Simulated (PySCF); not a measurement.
# Timings for CH3Cl2: PBE, PBE0 and more

CH3Cl2 (SMILES ClC[ClH+]) has 6 atoms, and is taken here with a charge of +1 and with spin multiplicity 1. A run at the PBE0-D3(BJ)/aug-cc-pVTZ level (215 basis functions) took 4.8 s in PySCF, on 1 thread of an Arm Neoverse V2.

Neighbour distances: C–Cl 1.67 to 2.06 Å, Cl–H 1.31 Å, C–H 1.10 Å. Single points, run with PySCF 2.14.0 (with in-house routines). Settings: density fitting. Hardware for each run: 1 thread of an Arm Neoverse V2.

| Method | Basis | Energy (hartree) | HOMO–LUMO gap (eV) | Wall time |
| --- | --- | --- | --- | --- |
| OPBE | def2-TZVP (123 functions) | −959.95012 | 4.10 | 4.1 s |
| PBE-D3(BJ) | def2-TZVP (123 functions) | −959.57483 | 4.00 | 3.6 s |
| r²SCAN-D3(BJ) | def2-TZVP (123 functions) | −959.91122 | 4.51 | 6.7 s |
| HF | def2-TZVP (123 functions) | −958.30699 | 14.27 | 0.67 s |
| B3LYP-D3(BJ) | def2-TZVP (123 functions) | −960.03496 | 5.98 | 1.9 s |
| HSE06 | def2-TZVP (123 functions) | −959.68344 | 5.69 | 4.2 s |
| PBE0-D3(BJ) | def2-TZVP (123 functions) | −959.64739 | 6.48 | 1.8 s |
| PBE0-D3(BJ) | aug-cc-pVTZ (215 functions) | −959.66175 | 6.49 | 4.8 s |

At the same numerical settings on the same kind of machine, HSE06/def2-TZVP took about 1.2 times as long as PBE-D3(BJ)/def2-TZVP. No ratio to PBE-D3(BJ)/def2-TZVP is drawn for the other higher levels, because of different settings or a very short run.

Each time is the wall time of a single run on a host shared with other jobs, which makes it rough. The results hold for the settings shown, and need not be converged.
